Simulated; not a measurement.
# Timings for InGaGeH6: PBE0 and B3LYP

InGaGeH6 (SMILES [GeH3][GaH][InH2]) has 9 atoms, and is taken here as neutral and with spin multiplicity 3, which need not be its ground state. A run at the B3LYP/ANO-RCC-VTZP level (238 basis functions) took 42 s, on 4 threads of an Arm Neoverse V2. Every run below took under a minute.

Neighbour distances include: In–Ga 2.61 Å, Ga–Ge 2.46 Å, In–H 1.73 Å, Ge–H 1.54 Å. Single point with forces, computed with an electronic-structure code. Settings: STO-3G (69 functions); unrestricted. PBE0-D3(BJ)-ATM took 28 s on 4 threads of an Arm Neoverse V2. Result: energy −9643.09049 hartree, dipole 1.08 D.

Another geometry was used too. Neighbour distances include: In–Ga 2.60 Å, Ga–Ge 2.73 Å, In–H 1.72 to 1.94 Å, Ge–H 1.21 to 1.72 Å. The geometry need not be a minimum. Single point with forces, run with an electronic-structure code. Settings: ANO-RCC-VTZP (238 functions); unrestricted. B3LYP took 42 s on 4 threads of an Arm Neoverse V2. Result: energy −9927.20901 hartree, dipole 2.51 D.

The B3LYP/ANO-RCC-VTZP run was launched with `dft run in.yaml --threads 4 --pin off --events-out ev --progress --plain --max-ram 10444MiB`.

Times are wall-clock times, each measured once on a shared host, where other jobs can slow it. The program was a development build of December 2026, and later builds may differ in speed. Unless noted, its times include a search for a lower state from other starts. Results belong to these settings; their convergence is not shown here.
